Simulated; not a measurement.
# What PBE and RPA@PBE cost for Sr2S2

Sr2S2 has 4 atoms, and is taken here as neutral and with spin multiplicity 3, which need not be its ground state. A run at the RPA@PBE/def2-TZVP level (140 basis functions) finished in 3.5 s, on 4 threads of an Arm Neoverse V2, building on an earlier run.

Neighbour distances: Sr–Sr 4.33 Å, Sr–S 2.73 Å. Single points, run with an electronic-structure code. Settings: unrestricted; no search from other starts. Hardware for each run: 4 threads of an Arm Neoverse V2.

| Method | Basis | Energy (hartree) | Correlation energy (hartree) | Wall time | Notes |
| --- | --- | --- | --- | --- | --- |
| PBE-D4 | def2-TZVP (140 functions) | −857.61723 | – | 2.3 s | core potential; started from an earlier run |
| revPBE-D4 | def2-TZVP (140 functions) | −857.86821 | – | 2.2 s | core potential; started from an earlier run |
| B97M-V | def2-TZVP (140 functions) | −857.78629 | – | 10 s | core potential; started from an earlier run |
| r²SCAN-D4 | def2-TZVP (140 functions) | −857.92701 | – | 7.0 s | core potential; started from an earlier run |
| HF | STO-3G (62 functions) | −6984.60160 | – | 1.4 s |  |
| HSE06-D4 | def2-TZVP (140 functions) | −857.64314 | – | 3.2 s | core potential; started from an earlier run |
| PBE0-D4 | def2-TZVP (140 functions) | −857.65809 | – | 3.3 s | core potential; started from an earlier run |
| ωB97M-V | def2-TZVP (140 functions) | −857.75895 | – | 37 s | core potential; started from an earlier run |
| PBE-QIDH | def2-TZVP (140 functions) | −857.36013 | – | 13 s | 10 frozen orbitals; core potential; started from an earlier run |
| RPA@PBE | def2-TZVP (140 functions) | −856.94013 | −1.07802 | 3.5 s | 10 frozen orbitals; core potential; started from an earlier run |

No ratio to PBE-D4/def2-TZVP is drawn for the higher levels, because of a start from an earlier run. ⟨S²⟩ of the unrestricted determinant reaches 2.97, against 2.00 for a pure spin state.

The RPA@PBE/def2-TZVP run was launched with `dft run in.yaml --threads 4 --pin off --events-out ev --progress --plain --max-ram 3916MiB`.

Times are wall-clock times, each measured once on a shared host, where other jobs can slow it. The times of the program are those of a development build of December 2026. The results hold for the settings shown, and need not be converged.
